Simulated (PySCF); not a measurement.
# C4H10FNSi at 2 levels of theory: results, times and hardware

C4H10FNSi (SMILES FC1CCN([SiH3])C1) has 17 atoms, and is taken here as neutral and with spin multiplicity 1. An NMR calculation at the PBE0/pcSseg-1 level (176 basis functions) took 24 s in PySCF, on 1 thread of an Arm Neoverse V1.

Neighbour distances include: Si–N 1.73 Å, C–F 1.38 Å, C–N 1.44 to 1.45 Å, C–C 1.53 to 1.54 Å. NMR calculations, run with PySCF 2.14.0 (with in-house routines). Settings: pcSseg-1 (176 functions); density fitting. Each one ran with 1 thread of an Arm Neoverse V1.
- PW91: 35 s; mean C shielding 115.1 ppm, mean H shielding 27.92 ppm, HOMO–LUMO gap 4.98 eV
- PBE0 (also field gradients): 24 s; mean C shielding 123.3 ppm, mean H shielding 28.10 ppm, HOMO–LUMO gap 7.17 eV

No ratio is drawn from the two times, since the runs differ in settings.

Each time is the wall time of a single run on a shared host, where other jobs can slow it. The results hold for the settings shown, and need not be converged.
